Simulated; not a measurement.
# What PBE and CCSDT(Q) cost for GeH2Cl

GeH2Cl has 4 atoms, and is taken here with a charge of +1 and with spin multiplicity 5, which need not be its ground state. A run at the CCSDT(Q)/cc-pVTZ level (105 basis functions) took 18 s, on one NVIDIA H100 GPU and 2 threads of an AMD EPYC 7R13 (Zen 3).

Neighbour distances: Ge–Cl 2.21 Å. No bond of normal length joins GeCl, H and H, which come within 0.81 Å. Single points, computed with an electronic-structure code. Settings: cc-pVTZ (105 functions); unrestricted.

| Method | Energy (hartree) | Correlation energy (hartree) | Wall time | Hardware | Notes |
| --- | --- | --- | --- | --- | --- |
| PBE | −2537.38012 | – | 2.3 s | 1 × NVIDIA H100 + 2 threads, AMD EPYC 7R13 (Zen 3) |  |
| revPBE | −2537.65066 | – | 2.7 s | 1 × NVIDIA H100 + 2 threads, AMD EPYC 7R13 (Zen 3) |  |
| r²SCAN | −2537.85278 | – | 3.8 s | 1 × NVIDIA H100 + 2 threads, AMD EPYC 7R13 (Zen 3) | also forces |
| HF | −2535.60152 | – | 7.5 s | 1 thread, AMD EPYC 7R13 (Zen 3) |  |
| B3LYP | −2537.94609 | – | 3.8 s | 1 × NVIDIA H100 + 2 threads, AMD EPYC 7R13 (Zen 3) |  |
| PBE0 | −2537.47567 | – | 2.2 s | 1 × NVIDIA H100 + 2 threads, AMD EPYC 7R13 (Zen 3) | also forces |
| ωB97M-V | −2537.73599 | – | 17 s | 1 × NVIDIA H100 + 2 threads, AMD EPYC 7R13 (Zen 3) | also forces |
| B2PLYP | −2537.34210 | – | 7.0 s | 1 × NVIDIA H100 + 2 threads, AMD EPYC 7R13 (Zen 3) | 19 frozen orbitals |
| RPA@PBE | −2536.02247 | −0.46329 | 2.8 s | 1 × NVIDIA H100 + 2 threads, AMD EPYC 7R13 (Zen 3) | 19 frozen orbitals |
| CCSD(T) | −2535.87273 | −0.27121 | 8.5 s | 1 × NVIDIA H100 + 2 threads, AMD EPYC 7R13 (Zen 3) | 19 frozen orbitals; also forces |
| CCSDT(Q) | −2535.87433 | −0.27280 | 18 s | 1 × NVIDIA H100 + 2 threads, AMD EPYC 7R13 (Zen 3) | 19 frozen orbitals |

No ratio to PBE is drawn for the higher levels, because of different settings or searches for a lower state. CCSDT(Q) lies 1.60 millihartree below CCSD(T).

The CCSDT(Q) run was launched with `dft run in.yaml --threads 2 --pin off --events-out ev --progress --plain --max-ram 16896MiB --backend cuda --devices 0, --max-vram 18GiB`.

Each time is the wall time of a single run on a shared host, where other jobs can slow it. Other jobs may have used the GPU too. The program was a development build of December 2026, and later builds may differ in speed. Unless noted, its times include a search for a lower state from other starts. Results belong to these settings; their convergence is not shown here.
